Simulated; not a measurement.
# Zn15CO16: results and run times by method

The system is a supercell of composition Zn15CO16 with a charge of +2 per cell. A run at the HSE06 level (32 atoms, 1×1×1 shifted k mesh) finished in 29 s, on 8 threads of an Intel Xeon Platinum 8488C (Sapphire Rapids), building on an earlier run.

Cell: 32 atoms, edges of 6.560, 6.560 and 10.588 Å, angles of 90°, 90° and 120°, 12.33 Å³ per atom. Single points with forces, computed with an electronic-structure code. Settings: a 1×1×1 shifted k mesh; no spin polarisation. Hardware for each run: 8 threads of an Intel Xeon Platinum 8488C (Sapphire Rapids).

| Method | Basis | Gap (eV) | Largest force (eV/Å) | Wall time | Notes |
| --- | --- | --- | --- | --- | --- |
| PBE | PAW (an earlier set), 550 eV | 2.98 | 0.022 | 4.6 s |  |
| r²SCAN | PAW (an earlier set), 500 eV | 3.32 | 0.244 | 4.5 s |  |
| HSE06 | PAW (an earlier set), 420 eV | 4.70 | 0.606 | 29 s | started from an earlier run; also populations and analysis of states |

No ratio to PBE is drawn for r²SCAN or HSE06, since the runs differ in settings. At one k point in this cell, the results of HSE06 may be off.

The HSE06 run was launched with `dft run input.yaml --threads 8 --pin off --max-ram 18841MiB --backend cpu --events-out ev --progress --plain --runs-dir out`.

Times are wall-clock times, each measured once on a shared host, where other jobs can slow it. The times of the program are those of a development build of December 2026. Gaps lie between the cell's highest filled and lowest empty level on the k mesh. The 1×1×1 mesh is coarse, and a denser one would cost more. Results belong to these settings; their convergence is not shown here.
